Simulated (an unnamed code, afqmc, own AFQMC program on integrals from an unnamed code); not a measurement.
# CH2Si at 15 levels of theory: results, times and hardware

CH2Si has 4 atoms, and is taken here as neutral and with spin multiplicity 1. A run at the CCSDT(Q)/cc-pVTZ level (92 basis functions) finished in 20 s in the unnamed code, on one NVIDIA H100 GPU and 2 threads of an AMD EPYC 7R13 (Zen 3).

Neighbour distances: Si–C 1.70 Å, C–H 1.09 Å. The geometry need not be a minimum. Single points, run with the unnamed code.

| Method | Basis | Energy (hartree) | Correlation energy (hartree) | Wall time | Hardware | Notes |
| --- | --- | --- | --- | --- | --- | --- |
| PBE | cc-pVTZ (92 functions) | −328.53067 | – | 1.2 s | 1 thread, AMD EPYC 7R13 (Zen 3) | unrestricted |
| B97M-V | cc-pVTZ (92 functions) | −328.66283 | – | 3.9 s | 1 thread, AMD EPYC 7R13 (Zen 3) | unrestricted |
| r²SCAN | cc-pVTZ (92 functions) | −328.67778 | – | 3.1 s | 1 thread, AMD EPYC 7R13 (Zen 3) | unrestricted |
| HF | cc-pVTZ (92 functions) | −327.90109 | – | 4.5 s | 1 thread, AMD EPYC 7R13 (Zen 3) | unrestricted |
| B3LYP | cc-pVTZ (92 functions) | −328.75890 | – | 1.3 s | 1 thread, AMD EPYC 7R13 (Zen 3) | unrestricted |
| PBE0 | cc-pVTZ (92 functions) | −328.55878 | – | 1.6 s | 1 thread, AMD EPYC 7R13 (Zen 3) | unrestricted |
| ωB97M-V | cc-pVTZ (92 functions) | −328.69657 | – | 4.1 s | 1 thread, AMD EPYC 7R13 (Zen 3) | unrestricted |
| B2PLYP | cc-pVTZ (92 functions) | −328.57898 | – | 6.0 s | 1 thread, AMD EPYC 7R13 (Zen 3) | 6 frozen orbitals; unrestricted |
| RPA@PBE | cc-pVTZ (92 functions) | −328.34643 | −0.46596 | 2.2 s | 1 thread, AMD EPYC 7R13 (Zen 3) | 6 frozen orbitals; unrestricted |
| SC-NEVPT2(2,2) | cc-pVTZ (92 functions) | −328.16341 | – | 2.5 s | 1 × NVIDIA H100 + 2 threads, AMD EPYC 7R13 (Zen 3) | frozen core |
| CCSD(T) | cc-pVTZ (92 functions) | −328.20039 | −0.29929 | 6.5 s | 1 × NVIDIA H100 + 2 threads, AMD EPYC 7R13 (Zen 3) | 6 frozen orbitals; unrestricted |
| CCSDT(Q) | cc-pVTZ (92 functions) | −328.20293 | −0.30183 | 20 s | 1 × NVIDIA H100 + 2 threads, AMD EPYC 7R13 (Zen 3) | 6 frozen orbitals; unrestricted |
| CCSDTQ | 6-31G (26 functions) | −327.98847 | −0.16590 | 9.5 s | 1 thread, AMD EPYC 7R13 (Zen 3) | 6 frozen orbitals |
| full CI | 6-31G (26 functions) | −327.98852 | – | 4.0 s | 1 × NVIDIA H100 + 2 threads, AMD EPYC 7R13 (Zen 3) | 6 frozen orbitals |

No ratio to PBE/cc-pVTZ is drawn for the higher levels, because of different hardware or settings or searches for a lower state. ⟨S²⟩ of the unrestricted determinant reaches 0.25, against 0.00 for a pure spin state. CCSDT(Q)/cc-pVTZ lies 2.54 millihartree below CCSD(T)/cc-pVTZ. The T1 diagnostic reaches 0.068, so coupled cluster is less dependable here than usual.

The geometry is the same as above. Single point, run with afqmc (an in-house AFQMC program). Settings: cc-pVDZ (42 functions); unrestricted; 10 correlated electrons; integrals made beforehand. AFQMC/HF (phaseless, with the HF trial state; statistical error 2.44 millihartree) result: energy −328.12766 hartree.

The CCSDT(Q)/cc-pVTZ run was launched with `dft run in.yaml --threads 2 --pin off --events-out ev --progress --plain --max-ram 16896MiB --backend cuda --devices 0, --max-vram 18GiB`.

Times are wall-clock times, each measured once on a host shared with other jobs, which makes it rough. Other jobs may have used the GPU too. The times of the unnamed code are those of a development build of December 2026. Unless noted, its times include a search for a lower state from other starts. Results belong to these settings; their convergence is not shown here.
